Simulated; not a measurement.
# How long does HSE06 take for In12P11Br?

The system is a supercell of composition In12P11Br with a charge of +2 per cell. A run at the HSE06 level (24 atoms, 1×1×1 shifted k mesh) finished in 12 s, on one NVIDIA H100 GPU and 4 threads of an AMD EPYC 7R13 (Zen 3). Every run below took under a minute.

Cell: 24 atoms, edges of 8.313, 8.313 and 12.469 Å, angles of 60°, 25.39 Å³ per atom. Single points with forces, populations and analysis of states, run with an electronic-structure code. Settings: a 1×1×1 shifted k mesh; no spin polarisation; symmetry off.
- r²SCAN (plane waves to 500 eV with PAW): 20 s on 4 threads of an AMD EPYC 7R13 (Zen 3); gap 1.84 eV, largest force 0.064 eV/Å
- HSE06 (plane waves to 420 eV with PAW): 12 s on one NVIDIA H100 GPU and 4 threads of an AMD EPYC 7R13 (Zen 3); largest force 0.084 eV/Å

No cost ratio is given, since the runs differ in hardware and settings. At one k point in this cell, the results of HSE06 may be off.

The HSE06 run was launched with `dft run in.yaml --threads 4 --pin off --max-ram 42750MiB --runs-dir r --events-out ev --progress --plain --backend cuda --devices 0, --max-vram 37GiB`.

Each time is the wall time of a single run on a shared host, where other jobs can slow it. Other jobs may have used the GPU too. The times of the program are those of a development build of December 2026. Gaps lie between the cell's highest filled and lowest empty level on the k mesh. The 1×1×1 mesh is coarse, and a denser one would cost more. Results belong to these settings; their convergence is not shown here.
